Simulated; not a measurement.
# Timings for PtSe: PBE and r²SCAN

The system is a crystal of composition PtSe. A relaxation of cell and atoms at the r²SCAN level (4 atoms, 6×6×6 k mesh) took 2.4 min, on 2 threads of an Arm Neoverse N1, building on an earlier run.

Starting cell: 4 atoms, space group R-3m, edges of 3.750, 3.750 and 6.663 Å, angles of 73.7°, 106.3° and 120°, 19.18 Å³ per atom. Relaxation of cell and atoms, run with an electronic-structure code. Further output: DOS, Bader charges, populations and fields on a grid. Settings: plane waves to 500 eV with PAW; a 6×6×6 k mesh; no spin polarisation; started from an earlier run. r²SCAN took 2.4 min on 2 threads of an Arm Neoverse N1. Result: relaxed volume 20.26 Å³/atom, no gap.

Starting cell: 4 atoms, space group R-3m, edges of 6.673 Å, angles of 32.7°, 19.26 Å³ per atom. Relaxation of cell and atoms, run with an electronic-structure code. Settings: plane waves to 420 eV with PAW; a 6×6×6 k mesh; no spin polarisation. PBE-D3(BJ) took 14 s on 2 threads of an Intel Xeon Platinum 8488C (Sapphire Rapids). Result: relaxed volume 19.20 Å³/atom, no gap.

The r²SCAN run was launched with `dft run input.yaml --threads 2 --pin off --max-ram 2560MiB --backend cpu --events-out ev --progress --plain --runs-dir out`.

Times are wall-clock times, each measured once on a host shared with other jobs, which makes it rough. The program was a development build of December 2026, and later builds may differ in speed. Results belong to these settings; their convergence is not shown here.
